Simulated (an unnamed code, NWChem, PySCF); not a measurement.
# Timings for C3H6N: PBE, CCSD(T) and more

C3H6N (SMILES C[C+]=NC) has 10 atoms, and is taken here with a charge of +1 and with spin multiplicity 1. A run at the CCSD(T)/def2-TZVPP level (208 basis functions) finished in 77 s in the unnamed code, on 2 threads of an Arm Neoverse V2.

Neighbour distances: C–N 1.14 to 1.42 Å, C–C 1.43 Å, C–H 1.09 Å. Single points, computed with the unnamed code. Settings: def2-TZVPP (208 functions). Hardware for each run: 2 threads of an Arm Neoverse V2.

| Method | Energy (hartree) | Correlation energy (hartree) | HOMO–LUMO gap (eV) | Wall time | Notes |
| --- | --- | --- | --- | --- | --- |
| PBE-D4 | −172.24030 | – | – | 1.9 s |  |
| r²SCAN-D4 | −172.35729 | – | – | 3.8 s |  |
| B3LYP-D4 | −172.47708 | – | – | 2.2 s |  |
| PBE0-D4 | −172.25500 | – | 9.84 | 2.6 s |  |
| ωB97M-V | −172.37872 | – | – | 8.0 s |  |
| CCSD(T) | −172.09385 | −0.73406 | – | 77 s | 4 frozen orbitals |

With matching settings and hardware, r²SCAN-D4 took about 1.9 times as long as PBE-D4, ωB97M-V about 4.1 times and CCSD(T) about 40 times.

Another geometry was used too. Neighbour distances: C–N 1.15 to 1.42 Å, C–C 1.44 Å, C–H 1.10 Å. NMR calculations, run with PySCF 2.14.0 (with in-house routines). Settings: density fitting. Each one ran with 1 thread of an Arm Neoverse V1.

| Method | Basis | Mean C shielding (ppm) | Mean H shielding (ppm) | HOMO–LUMO gap (eV) | Notes |
| --- | --- | --- | --- | --- | --- |
| PBE | pcSseg-2 (228 functions) | 131.2 | 27.79 | 7.18 |  |
| PBE0 | pcSseg-1 (98 functions) | 134.8 | 27.66 | 9.72 | also field gradients and fields on a grid |

Another geometry was used too. Neighbour distances: C–N 1.15 to 1.38 Å, C–C 1.40 Å, C–H 1.09 Å. Single points with forces, run with NWChem 7.3.0. Each one ran with 1 thread of an AMD EPYC 9R45 (Zen 5).

| Method | Basis | Energy (hartree) | HOMO–LUMO gap (eV) | Notes |
| --- | --- | --- | --- | --- |
| TPSS | 6-311G** (108 functions) | −172.47324 | 7.37 |  |
| B3LYP | 6-31G* (72 functions) | −172.39925 | 9.10 | Cartesian functions |

The CCSD(T)/def2-TZVPP run was launched with `dft run in.yaml --threads 2 --pin off --events-out ev --progress --plain --max-ram 4352MiB`.

Times are wall-clock times, each measured once on a host shared with other jobs, which makes it rough. The times of the unnamed code are those of a development build of December 2026. Unless noted, its times include a search for a lower state from other starts. The results hold for the settings shown, and need not be converged.
